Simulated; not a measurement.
# Ga4SbP3: results and run times by method

The system is a crystal of composition Ga4SbP3. A run at the HSE06 level (8 atoms, 4×4×4 k mesh) finished in 94 s, on one NVIDIA H100 GPU and 2 threads of an AMD EPYC 7R13 (Zen 3). Every run below took under five minutes.

Cell: 8 atoms, space group R3m, edges of 13.214 Å, angles of 17.3°, 22.26 Å³ per atom. Single points with forces, stress and bands on a path, run with an electronic-structure code. Settings: no spin polarisation.
- PBE (plane waves to 420 eV with PAW; 8×8×8 mesh): 32 s on 2 threads of an AMD EPYC 7R13 (Zen 3); no gap, pressure 2.3 GPa, largest force 0.147 eV/Å
- r²SCAN (plane waves to 500 eV with PAW; 8×8×8 mesh): 47 s on 2 threads of an AMD EPYC 7R13 (Zen 3); gap 0.18 eV, pressure 0.0 GPa, largest force 0.009 eV/Å
- HSE06 (plane waves to 420 eV with PAW; 4×4×4 mesh; also fields on a grid): 94 s on one NVIDIA H100 GPU and 2 threads of an AMD EPYC 7R13 (Zen 3); gap 0.58 eV, pressure 0.6 GPa, largest force 0.028 eV/Å

No ratio to PBE is drawn for r²SCAN or HSE06, since the runs differ in hardware or settings.

Starting cell: 8 atoms, space group R3m, edges of 13.367 Å, angles of 17.3°, 23.00 Å³ per atom. Relaxation of cell and atoms, computed with an electronic-structure code. Settings: plane waves to 500 eV with PAW; a 6×6×6 k mesh; no spin polarisation. r²SCAN took 1.8 min on 2 threads of an AMD EPYC 7R13 (Zen 3). Result: relaxed volume 22.26 Å³/atom, gap 0.18 eV.

The r²SCAN (relaxation) run was launched with `dft run input.yaml --threads 2 --pin off --max-ram 29491MiB --backend cpu --events-out ev --progress --plain --runs-dir out`.

Times are wall-clock times, each measured once on a host shared with other jobs, which makes it rough. Other jobs may have used the GPU too. The times of the program are those of a development build of December 2026. Gaps are read on the k mesh, which can miss the band edges. The results hold for the settings shown, and need not be converged.
